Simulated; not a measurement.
# C10H11ClOZr: results and run times by method

C10H11ClOZr (SMILES [OH][Zr]12345678([Cl])([CH]9[CH]1[CH]2[CH]3[CH]94)[CH]1[CH]5[CH]6[CH]7[CH]18) has 24 atoms, and is taken here as neutral and with spin multiplicity 1. A run at the CCSD(T)/def2-TZVPP level (593 basis functions) needed 93 s, on one NVIDIA H100 GPU and 11 threads of an AMD EPYC 7R13 (Zen 3).

Neighbour distances include: Zr–Cl 2.44 Å, Zr–O 1.98 Å, Zr–C 2.51 to 2.55 Å, C–C 1.40 to 1.42 Å. Single points, run with an electronic-structure code. Settings: core potential. Hardware for each run: one NVIDIA H100 GPU and 11 threads of an AMD EPYC 7R13 (Zen 3).

| Method | Basis | Energy (hartree) | Correlation energy (hartree) | HOMO–LUMO gap (eV) | Dipole (D) | Wall time | Notes |
| --- | --- | --- | --- | --- | --- | --- | --- |
| LDA | def2-TZVPP (593 functions) | −964.87819 | – | 3.80 | – | 2.2 s |  |
| revPBE-D4 | def2-TZVPP (593 functions) | −970.45235 | – | 3.90 | – | 2.3 s |  |
| B97M-V | def2-TZVPP (593 functions) | −970.47125 | – | 4.30 | – | 3.6 s |  |
| r²SCAN-D4 | def2-TZVPP (593 functions) | −970.31191 | – | 4.23 | 3.46 | 3.2 s | also forces |
| HSE06-D4 | def2-TZVPP (593 functions) | −969.84555 | – | 5.02 | – | 2.8 s |  |
| PBE0-D4 | def2-TZVPP (593 functions) | −969.88200 | – | 5.78 | – | 2.3 s |  |
| r²SCAN0-D4 | def2-TZVPP (593 functions) | −970.22032 | – | 6.00 | – | 2.9 s |  |
| B2PLYP | def2-TZVPP (593 functions) | −969.95633 | – | – | – | 4.3 s | 16 frozen orbitals |
| MP2 | def2-QZVPP (1108 functions) | −969.01940 | −2.63542 | – | – | 7.0 s | 16 frozen orbitals |
| RPA@PBE | def2-TZVPP (593 functions) | −969.98705 | −3.77339 | – | – | 4.3 s | 16 frozen orbitals |
| CCSD(T) | def2-TZVPP (593 functions) | −968.94516 | −2.59628 | – | – | 93 s | 16 frozen orbitals |

No ratio to LDA/def2-TZVPP is drawn for the higher levels, because of different settings or a GPU on a shared host.

The CCSD(T)/def2-TZVPP run was launched with `dft run in.yaml --threads 11 --pin off --events-out ev --progress --plain --max-ram 166912MiB --backend cuda --devices 0, --max-vram 75GiB`.

Each time is the wall time of a single run on a host shared with other jobs, which makes it rough. The program was a development build of December 2026, and later builds may differ in speed. Unless noted, its times include a search for a lower state from other starts. The results hold for the settings shown, and need not be converged.
